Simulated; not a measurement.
# How long does r²SCAN take for MgMn5O7F?

The system is a crystal of composition MgMn5O7F. A run at the r²SCAN level (14 atoms, 6×6×6 k mesh) needed 3.3 min, on 1 thread of an Intel Xeon 6975P-C (Granite Rapids). Every run below took under five minutes.

Cell: 14 atoms, space group R3m, edges of 6.217 Å, angles of 59.5°, 12.01 Å³ per atom. Single points with forces, stress, populations and field gradients, run with an electronic-structure code. Settings: a 6×6×6 k mesh; spin-polarised. Each one ran with 1 thread of an Intel Xeon 6975P-C (Granite Rapids).
- PBE (plane waves to 420 eV with PAW; also fields on a grid): 4.2 min; no gap, pressure −5.6 GPa, largest force 0.416 eV/Å, net moment 13.87 μB
- r²SCAN (plane waves to 500 eV with PAW): 3.3 min; gap 0.27 eV, pressure −8.0 GPa, largest force 0.434 eV/Å, net moment 22.00 μB

No cost ratio is given, since the runs differ in settings.

The r²SCAN run was launched with `dft run input.yaml --threads 1 --pin off --max-ram 3072MiB --backend cpu --events-out ev --progress --plain --runs-dir out`.

Each time is the wall time of a single run on a shared host, where other jobs can slow it. The times of the program are those of a development build of December 2026. With spin, its times can include a search for a lower state. Gaps are read on the k mesh, which can miss the band edges. Some runs may not have reached the lowest state. Results belong to these settings; their convergence is not shown here.
